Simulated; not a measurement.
# The cost of calculations on BiH3

BiH3 has 4 atoms, and is taken here with a charge of +1 and with spin multiplicity 2. A run at the CCSD(T)/def2-TZVPP level (92 basis functions) took 2.5 s, on 4 threads of an Arm Neoverse V1, building on an earlier run. Every run below took under ten seconds.

Neighbour distances: Bi–H 1.81 Å. Single points, run with an electronic-structure code. Settings: unrestricted; core potential. Each one ran with 4 threads of an Arm Neoverse V1.

| Method | Basis | Energy (hartree) | Correlation energy (hartree) | Wall time | Notes |
| --- | --- | --- | --- | --- | --- |
| PBE-D4 | def2-TZVP (68 functions) | −216.05790 | – | 0.55 s | no search from other starts; started from an earlier run |
| r²SCAN-D4 | def2-TZVP (68 functions) | −216.13152 | – | 1.4 s | no search from other starts; started from an earlier run |
| PBE0-D4 | def2-TZVP (68 functions) | −216.03143 | – | 0.70 s |  |
| CCSD(T) | def2-TZVPP (92 functions) | −215.35221 | −0.42954 | 2.5 s | 4 frozen orbitals; no search from other starts; started from an earlier run |

No ratio to PBE-D4/def2-TZVP is drawn for r²SCAN-D4/def2-TZVP, PBE0-D4/def2-TZVP or CCSD(T)/def2-TZVPP, because of different settings or a start from an earlier run.

The CCSD(T)/def2-TZVPP run was launched with `dft run in.yaml --threads 4 --pin off --events-out ev --progress --plain --max-ram 3916MiB`.

Times are wall-clock times, each measured once on a host shared with other jobs, which makes it rough. The times of the program are those of a development build of December 2026. Unless noted, its times include a search for a lower state from other starts. Results belong to these settings; their convergence is not shown here.
